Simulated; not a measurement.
Timings for MgNH4Cl: PBE, CCSD(T) and more

MgNH4Cl has 7 atoms, and is taken here as neutral and with spin multiplicity 1. A run at the CCSD(T)/def2-TZVPP level (161 basis functions) needed 20 s, on 2 threads of an Intel Xeon at 2.3 GHz. Every run below took under a minute.

Neighbour distances: Mg–Cl 2.19 Å, Mg–N 1.88 Å, N–H 1.01 Å, H–H 0.75 Å. No bond of normal length joins MgNH2Cl and H2, which come within 2.30 Å. Single points, run with an electronic-structure code. Each one ran with 2 threads of an Intel Xeon at 2.3 GHz.

Method     Basis                       Energy (hartree)  Correlation energy (hartree)  HOMO–LUMO gap (eV)  Wall time  Notes
BLYP-D4    def2-TZVPP (161 functions)  −717.53328        –                             –                   1.9 s
PBE-D4     def2-TZVPP (161 functions)  −717.15987        –                             –                   1.6 s
B97M-V     def2-TZVPP (161 functions)  −717.37206        –                             –                   6.0 s
r²SCAN-D4  def2-TZVPP (161 functions)  −717.45932        –                             –                   3.0 s
HF         STO-3G (27 functions)       −707.83759        –                             –                   0.16 s
B3LYP-D4   def2-TZVPP (161 functions)  −717.59734        –                             –                   2.2 s
PBE0-D4    def2-TZVPP (161 functions)  −717.22160        –                             5.81                2.0 s
ωB97M-V    def2-TZVPP (161 functions)  −717.47943        –                             –                   6.5 s
B2PLYP     def2-TZVPP (161 functions)  −717.30674        –                             –                   3.5 s      7 frozen orbitals
MP2        def2-QZVPP (310 functions)  −716.74180        −0.72001                      –                   11 s       7 frozen orbitals
RPA@PBE    def2-TZVPP (161 functions)  −717.00172        −1.03411                      –                   4.1 s      7 frozen orbitals
CCSD(T)    def2-TZVPP (161 functions)  −716.69267        −0.69675                      –                   20 s       7 frozen orbitals

At the same numerical settings on the same kind of machine, B2PLYP/def2-TZVPP took about 2.1 times as long as PBE-D4/def2-TZVPP, RPA@PBE/def2-TZVPP about 2.5 times and CCSD(T)/def2-TZVPP about 12 times. No ratio to PBE-D4/def2-TZVPP is drawn for MP2/def2-QZVPP, since the runs differ in settings.

The CCSD(T)/def2-TZVPP run was launched with:
    dft run in.yaml --threads 2 --pin off --events-out ev --progress --plain --max-ram 4352MiB

Each time is the wall time of a single run on a shared host, where other jobs can slow it. The times of the program are those of a development build of December 2026. Unless noted, its times include a search for a lower state from other starts. Results belong to these settings; their convergence is not shown here.
